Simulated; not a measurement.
# C6H6BN: results and run times by method

C6H6BN (SMILES C#CB1C=CC=C1N) has 14 atoms, and is taken here as neutral and with spin multiplicity 1. A run at the r²SCAN-D4/def2-SVP level (142 basis functions) finished in 2.8 s, on 2 threads of an Intel Xeon Platinum 8259CL (Cascade Lake). Every run below took under ten seconds.

Neighbour distances include: C–N 1.36 Å, C–C 1.21 to 1.45 Å, B–C 1.50 to 1.62 Å, N–H 1.00 to 1.01 Å. Single points, computed with an electronic-structure code. Each one ran with 2 threads of an Intel Xeon Platinum 8259CL (Cascade Lake).
- r²SCAN-D4 (def2-SVP, 142 functions; no search from other starts): 2.8 s; energy −311.33411 hartree, HOMO–LUMO gap 1.05 eV
- HF (STO-3G, 46 functions): 0.44 s; energy −305.88392 hartree

No ratio is drawn from the two times, since the runs differ in settings.

The r²SCAN-D4/def2-SVP run was launched with `dft run input.yaml --threads 2 --pin off --max-ram 5220MiB --events-out events.jsonl --progress --plain --runs-dir runs`.

Times are wall-clock times, each measured once on a shared host, where other jobs can slow it. The times of the program are those of a development build of December 2026. Unless noted, its times include a search for a lower state from other starts. Results belong to these settings; their convergence is not shown here.
